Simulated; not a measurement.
# What PBE and PBE0 cost for C9H10FeO2S

C9H10FeO2S has 23 atoms, and is taken here with a charge of +1 and with spin multiplicity 2. A run at the PBE0-D4/def2-SVP level (253 basis functions) finished in 37 s, on 6 threads of an Arm Neoverse N1. Every run below took under a minute.

Neighbour distances include: Fe–S 2.31 Å, Fe–C 1.75 to 2.13 Å, C–S 1.83 Å, C–O 1.16 Å. Single points, computed with an electronic-structure code. Settings: def2-SVP (253 functions); unrestricted; no search from other starts. Each run used 6 threads of an Arm Neoverse N1.
- PBE-D4 (started from an earlier run): 16 s; energy −2159.57004 hartree
- r²SCAN-D4 (started from an earlier run): 37 s; energy −2160.21236 hartree
- PBE0-D4: 37 s; energy −2159.55864 hartree

No ratio to PBE-D4 is drawn for r²SCAN-D4 or PBE0-D4, because of different settings or a start from an earlier run.

The PBE0-D4 run was launched with `dft run in.yaml --threads 6 --pin off --events-out ev --progress --plain --max-ram 7833MiB`.

Times are wall-clock times, each measured once on a shared host, where other jobs can slow it. The program was a development build of December 2026, and later builds may differ in speed. Results belong to these settings; their convergence is not shown here.
